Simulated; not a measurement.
SiH5O2F at 12 levels of theory: results, times and hardware

SiH5O2F has 9 atoms, and is taken here as neutral and with spin multiplicity 1. A run at the CCSD(T)/def2-TZVPP level (205 basis functions) needed 51 s, on 3 threads of an Intel Xeon at 2.3 GHz.

Neighbour distances: Si–O 1.63 to 1.67 Å, Si–H 1.48 Å, F–H 0.95 Å, O–H 0.96 Å. No bond of normal length joins SiH4O2 and HF, which come within 1.69 Å. The geometry need not be a minimum. Single points, computed with an electronic-structure code. Hardware for each run: 3 threads of an Intel Xeon at 2.3 GHz.

Method     Basis                       Energy (hartree)  Correlation energy (hartree)  HOMO–LUMO gap (eV)  Wall time  Notes
BLYP-D4    def2-TZVPP (205 functions)  −542.99583        –                             –                   2.2 s
PBE-D4     def2-TZVPP (205 functions)  −542.61710        –                             –                   1.8 s
B97M-V     def2-TZVPP (205 functions)  −542.86374        –                             –                   6.5 s
r²SCAN-D4  def2-TZVPP (205 functions)  −542.88444        –                             –                   3.3 s
HF         STO-3G (29 functions)       −534.21389        –                             –                   0.26 s
B3LYP-D4   def2-TZVPP (205 functions)  −543.06178        –                             –                   3.8 s
PBE0-D4    def2-TZVPP (205 functions)  −542.64723        –                             9.38                2.7 s
ωB97M-V    def2-TZVPP (205 functions)  −542.92734        –                             –                   9.5 s
B2PLYP     def2-TZVPP (205 functions)  −542.75832        –                             –                   8.1 s      8 frozen orbitals
MP2        def2-QZVPP (391 functions)  −542.23069        −0.96277                      –                   25 s       8 frozen orbitals
RPA@PBE    def2-TZVPP (205 functions)  −542.57862        −1.38470                      –                   6.5 s      8 frozen orbitals
CCSD(T)    def2-TZVPP (205 functions)  −542.18161        −0.93523                      –                   51 s       8 frozen orbitals

No ratio to PBE-D4/def2-TZVPP is drawn for the higher levels, because of different settings or possibly different loads on the hosts. A busy host probably lengthened the runs of BLYP-D4/def2-TZVPP, B97M-V/def2-TZVPP and r²SCAN-D4/def2-TZVPP.

The CCSD(T)/def2-TZVPP run was launched with:
    dft run in.yaml --threads 3 --pin off --events-out ev --progress --plain --max-ram 6092MiB

Each time is the wall time of a single run on a shared host, where other jobs can slow it. The program was a development build of December 2026, and later builds may differ in speed. Unless noted, its times include a search for a lower state from other starts. The results hold for the settings shown, and need not be converged.
